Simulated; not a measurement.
C3H9NSi at 2 levels of theory: results, times and hardware

C3H9NSi has 14 atoms, and is taken here with a charge of +1 and with spin multiplicity 2. A run at the BCCD(T)/6-31G* level (92 basis functions) took 23 s, on 4 threads of an Arm Neoverse V2. Every run below took under a minute.

Neighbour distances include: Si–N 1.71 Å, Si–C 1.93 Å, C–C 1.52 to 1.53 Å, N–H 1.01 Å. Single point, run with an electronic-structure code. Settings: 6-31G* (92 functions); restricted open-shell. BCCD(T) (9 frozen orbitals) took 23 s on 4 threads of an Arm Neoverse V2. Result: energy −462.63428 hartree, correlation energy −0.70287 hartree.

Another geometry was used too. Neighbour distances include: Si–N 1.79 Å, Si–C 2.02 Å, C–C 1.60 to 1.61 Å, N–H 1.06 Å. The geometry need not be a minimum. Single point with forces, computed with an electronic-structure code. Settings: 6-31G* (92 functions); unrestricted. LDA took 1.1 s on 4 threads of an Arm Neoverse V2. Result: energy −460.89159 hartree.

The BCCD(T) run was launched with:
    dft run in.yaml --threads 4 --pin off --events-out ev --progress --plain --max-ram 10444MiB

Each time is the wall time of a single run on a host shared with other jobs, which makes it rough. The times of the program are those of a development build of December 2026. Unless noted, its times include a search for a lower state from other starts. The results hold for the settings shown, and need not be converged.
